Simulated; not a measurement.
What PBE and CCSD(T) cost for C2H5AlOS

C2H5AlOS (SMILES OC(S)=[CH][AlH2]) has 10 atoms, and is taken here as neutral and with spin multiplicity 1. A run at the CCSD(T)/def2-TZVPP level (247 basis functions) took 1.9 min, on 4 threads of an Arm Neoverse V1.

Neighbour distances include: C–S 1.76 Å, Al–C 1.91 Å, C–O 1.35 Å, C–C 1.35 Å. Single points, computed with an electronic-structure code. Each one ran with 4 threads of an Arm Neoverse V1.

Method     Basis                       Energy (hartree)  Correlation energy (hartree)  HOMO–LUMO gap (eV)  Dipole (D)  Wall time  Notes
PBE-D4     def2-TZVPP (247 functions)  −794.63089        –                             3.36                2.41        2.6 s      also forces
r²SCAN-D4  def2-TZVPP (247 functions)  −794.97848        –                             3.81                2.43        4.9 s      also forces
PBE0-D4    def2-TZVPP (247 functions)  −794.69054        –                             5.16                –           3.1 s
ωB97M-V    def2-TZVPP (247 functions)  −795.01539        –                             8.92                2.19        12 s       also forces
ωB97X-V    def2-TZVPP (247 functions)  −794.96401        –                             9.25                –           8.0 s
B2PLYP     def2-TZVPP (247 functions)  −794.74951        –                             –                   –           5.5 s      13 frozen orbitals
MP2        def2-QZVPP (461 functions)  −793.90856        −0.87764                      –                   –           20 s       13 frozen orbitals
CCSD(T)    def2-TZVPP (247 functions)  −793.90147        −0.89583                      –                   –           1.9 min    13 frozen orbitals

With matching settings and hardware, r²SCAN-D4/def2-TZVPP took about 1.9 times as long as PBE-D4/def2-TZVPP, and ωB97M-V/def2-TZVPP about 4.5 times. No ratio to PBE-D4/def2-TZVPP is drawn for the other higher levels, since the runs differ in settings.

The CCSD(T)/def2-TZVPP run was launched with:
    dft run in.yaml --threads 4 --pin off --events-out ev --progress --plain --max-ram 10444MiB

Each time is the wall time of a single run on a shared host, where other jobs can slow it. The times of the program are those of a development build of December 2026. Unless noted, its times include a search for a lower state from other starts. Results belong to these settings; their convergence is not shown here.
